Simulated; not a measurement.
# The cost of calculations on LiBSiH5O

LiBSiH5O has 9 atoms, and is taken here with a charge of +1 and with spin multiplicity 1. A run at the CCSD(T)/def2-TZVPP level (193 basis functions) took 34 s, on 2 threads of an Arm Neoverse V2. Every run below took under a minute.

Neighbour distances include: B–Si 2.04 Å, Li–Si 2.58 Å, B–O 1.33 Å, Si–H 1.48 to 1.52 Å. Single points, computed with an electronic-structure code. Settings: def2-TZVPP (193 functions). Each one ran with 2 threads of an Arm Neoverse V2.
- PBE-D4: 1.9 s; energy −399.66159 hartree
- r²SCAN-D4: 3.5 s; energy −399.87612 hartree
- B3LYP-D4: 2.3 s; energy −400.01001 hartree
- PBE0-D4: 2.2 s; energy −399.70450 hartree, HOMO–LUMO gap 6.84 eV
- ωB97M-V: 8.0 s; energy −399.88592 hartree
- CCSD(T) (7 frozen orbitals): 34 s; energy −399.30231 hartree, correlation energy −0.56263 hartree

With matching settings and hardware, r²SCAN-D4 took about 1.9 times as long as PBE-D4, ωB97M-V about 4.3 times and CCSD(T) about 18 times.

The CCSD(T) run was launched with `dft run in.yaml --threads 2 --pin off --events-out ev --progress --plain --max-ram 4352MiB`.

Each time is the wall time of a single run on a host shared with other jobs, which makes it rough. The times of the program are those of a development build of December 2026. Unless noted, its times include a search for a lower state from other starts. Results belong to these settings; their convergence is not shown here.
